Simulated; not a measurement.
# C7H8OSi: results and run times by method

C7H8OSi (SMILES C1=C[SiH]2OC1C1C=CC12) has 17 atoms, and is taken here as neutral and with spin multiplicity 1. A run at the r²SCAN-D4/def2-SVP level (170 basis functions) took 6.6 s, on 2 threads of an Intel Xeon Platinum 8259CL (Cascade Lake). Every run below took under ten seconds.

Neighbour distances include: Si–O 1.65 Å, Si–C 1.90 to 1.92 Å, C–O 1.41 Å, C–C 1.33 to 1.56 Å. Single points, computed with an electronic-structure code. Hardware for each run: 2 threads of an Intel Xeon Platinum 8259CL (Cascade Lake).

| Method | Basis | Energy (hartree) | Wall time | Notes |
| --- | --- | --- | --- | --- |
| r²SCAN-D4 | def2-SVP (170 functions) | −635.64037 | 6.6 s | no search from other starts |
| HF | STO-3G (57 functions) | −625.88265 | 1.2 s |  |

No ratio is drawn from the two times, since the runs differ in settings.

The r²SCAN-D4/def2-SVP run was launched with `dft run input.yaml --threads 2 --pin off --max-ram 5220MiB --events-out events.jsonl --progress --plain --runs-dir runs`.

Each time is the wall time of a single run on a host shared with other jobs, which makes it rough. The program was a development build of December 2026, and later builds may differ in speed. Unless noted, its times include a search for a lower state from other starts. The results hold for the settings shown, and need not be converged.
